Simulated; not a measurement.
# What r²SCAN and CCSD(T) cost for C5H4N4

C5H4N4 (SMILES N#Cc1[nH]ncc1C=N) has 13 atoms, and is taken here as neutral and with spin multiplicity 1. A run at the CCSD(T)/def2-SVP level (146 basis functions) took 40 s, on 4 threads of an Arm Neoverse V2. Every run below took under a minute.

Neighbour distances include: N–N 1.33 Å, C–N 1.16 to 1.37 Å, C–C 1.40 to 1.46 Å, N–H 1.01 to 1.03 Å. Single points, computed with an electronic-structure code. Hardware for each run: 4 threads of an Arm Neoverse V2.

| Method | Basis | Energy (hartree) | Correlation energy (hartree) | Wall time | Notes |
| --- | --- | --- | --- | --- | --- |
| MP2 | def2-TZVPP (335 functions) | −411.12122 | −1.56202 | 11 s | 9 frozen orbitals |
| CCSD(T) | def2-SVP (146 functions) | −410.46165 | −1.36970 | 40 s | 9 frozen orbitals |

No cost ratio is given, since the runs differ in settings.

Another geometry was used too. Neighbour distances include: N–N 1.32 Å, C–N 1.15 to 1.36 Å, C–C 1.40 to 1.45 Å, N–H 1.01 to 1.02 Å. Single point, run with an electronic-structure code. Settings: def2-SVP (146 functions); no search from other starts. r²SCAN-D4 took 2.2 s on 4 threads of an Arm Neoverse V2. Result: energy −411.35666 hartree.

The CCSD(T)/def2-SVP run was launched with `dft run input.yaml --threads 4 --pin off --max-ram 7830MiB --events-out events.jsonl --progress --plain --runs-dir runs`.

Each time is the wall time of a single run on a shared host, where other jobs can slow it. The times of the program are those of a development build of December 2026. Unless noted, its times include a search for a lower state from other starts. The results hold for the settings shown, and need not be converged.
